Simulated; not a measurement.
# C3H2S at 6 levels of theory: results, times and hardware

C3H2S has 6 atoms, and is taken here as neutral and with spin multiplicity 1. A run at the CCSD(T)/def2-TZVPP level (163 basis functions) took 20 s, on 2 threads of an Intel Xeon Platinum 8259CL (Cascade Lake). Every run below took under a minute.

Neighbour distances: C–S 1.71 Å, C–C 1.27 to 1.33 Å, S–H 1.34 Å, C–H 1.09 Å. Single points, computed with an electronic-structure code. Settings: def2-TZVPP (163 functions). Hardware for each run: 2 threads of an Intel Xeon Platinum 8259CL (Cascade Lake).
- PBE-D4: 2.4 s; energy −513.28369 hartree
- r²SCAN-D4: 3.5 s; energy −513.49931 hartree
- B3LYP-D4: 2.7 s; energy −513.62643 hartree
- PBE0-D4: 2.7 s; energy −513.31304 hartree, HOMO–LUMO gap 4.19 eV
- ωB97M-V: 5.5 s; energy −513.52912 hartree
- CCSD(T) (8 frozen orbitals): 20 s; energy −512.86286 hartree, correlation energy −0.67654 hartree

At the same numerical settings on the same kind of machine, r²SCAN-D4 took about 1.5 times as long as PBE-D4, ωB97M-V about 2.3 times and CCSD(T) about 8.3 times.

The CCSD(T) run was launched with `dft run in.yaml --threads 2 --pin off --events-out ev --progress --plain --max-ram 4352MiB`.

Times are wall-clock times, each measured once on a host shared with other jobs, which makes it rough. The times of the program are those of a development build of December 2026. Unless noted, its times include a search for a lower state from other starts. The results hold for the settings shown, and need not be converged.
